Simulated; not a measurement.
# What PBE and PBE0 cost for CH3F3Si

CH3F3Si has 8 atoms, and is taken here with a charge of −1 and with spin multiplicity 2. A run at the PBE0-D4/def2-TZVPD level (227 basis functions) needed 13 s, on 4 threads of an Arm Neoverse V2, building on an earlier run. Every run below took under a minute.

Neighbour distances: Si–C 1.93 Å, C–F 1.35 Å, Si–H 1.49 Å. Single points, run with an electronic-structure code. Settings: def2-TZVPD (227 functions); unrestricted; no search from other starts; started from an earlier run. Hardware for each run: 4 threads of an Arm Neoverse V2.
- PBE-D4: 9.0 s; energy −628.57697 hartree
- r²SCAN-D4: 32 s; energy −628.87757 hartree
- PBE0-D4: 13 s; energy −628.60036 hartree

No ratio to PBE-D4 is drawn for r²SCAN-D4 or PBE0-D4, because of a start from an earlier run. The highest filled level lies above zero in at least one run, where the extra charge is then held only by the finite basis.

The PBE0-D4 run was launched with `dft run in.yaml --threads 4 --pin off --events-out ev --progress --plain --max-ram 3916MiB`.

Each time is the wall time of a single run on a host shared with other jobs, which makes it rough. The program was a development build of December 2026, and later builds may differ in speed. The results hold for the settings shown, and need not be converged.
